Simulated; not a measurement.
# Timings for NbNH3O2Cl: LDA, CCSD(T) and more

NbNH3O2Cl (SMILES [NH]=[Nb]([OH])([OH])[Cl]) has 8 atoms, and is taken here as neutral and with spin multiplicity 1. A run at the CCSD(T)/def2-TZVPP level (233 basis functions) took 2.0 min, on 4 threads of an Intel Xeon Platinum 8488C (Sapphire Rapids). Every run below took under five minutes.

Neighbour distances include: Nb–Cl 2.32 Å, Nb–O 1.90 Å, Nb–N 1.74 Å, O–H 0.96 Å. Single points, computed with an electronic-structure code. Settings: core potential. Each one ran with 4 threads of an Intel Xeon Platinum 8488C (Sapphire Rapids).

| Method | Basis | Energy (hartree) | Correlation energy (hartree) | HOMO–LUMO gap (eV) | Dipole (D) | Wall time | Notes |
| --- | --- | --- | --- | --- | --- | --- | --- |
| LDA | def2-TZVPP (233 functions) | −721.39858 | – | 4.15 | – | 0.95 s |  |
| BLYP-D4 | def2-TZVPP (233 functions) | −724.46959 | – | 4.14 | – | 1.5 s |  |
| B97M-V | def2-TZVPP (233 functions) | −724.33914 | – | 4.64 | – | 5.0 s |  |
| r²SCAN-D4 | def2-TZVPP (233 functions) | −724.41298 | – | 4.58 | 2.52 | 3.0 s | also forces |
| BHLYP-D4 | def2-TZVPP (233 functions) | −724.28215 | – | 8.67 | – | 2.1 s |  |
| HSE06-D4 | def2-TZVPP (233 functions) | −724.10075 | – | 5.63 | – | 2.2 s |  |
| PBE0-D4 | def2-TZVPP (233 functions) | −724.11872 | – | 6.42 | – | 1.9 s |  |
| B2PLYP | def2-TZVPP (233 functions) | −724.16018 | – | – | – | 4.2 s | 8 frozen orbitals |
| MP2 | def2-QZVPP (412 functions) | −723.58985 | −1.48196 | – | – | 11 s | 8 frozen orbitals |
| RPA@PBE | def2-TZVPP (233 functions) | −724.01558 | −2.01851 | – | – | 3.9 s | 8 frozen orbitals |
| CCSD(T) | def2-TZVPP (233 functions) | −723.49356 | −1.41282 | – | – | 2.0 min | 8 frozen orbitals |

With matching settings and hardware, B2PLYP/def2-TZVPP took about 2.8 times as long as BLYP-D4/def2-TZVPP, RPA@PBE/def2-TZVPP about 2.6 times and CCSD(T)/def2-TZVPP about 79 times. No ratio to BLYP-D4/def2-TZVPP is drawn for r²SCAN-D4/def2-TZVPP or MP2/def2-QZVPP, since the runs differ in settings.

The CCSD(T)/def2-TZVPP run was launched with `dft run in.yaml --threads 4 --pin off --events-out ev --progress --plain --max-ram 10444MiB`.

Each time is the wall time of a single run on a host shared with other jobs, which makes it rough. The program was a development build of December 2026, and later builds may differ in speed. Unless noted, its times include a search for a lower state from other starts. The results hold for the settings shown, and need not be converged.
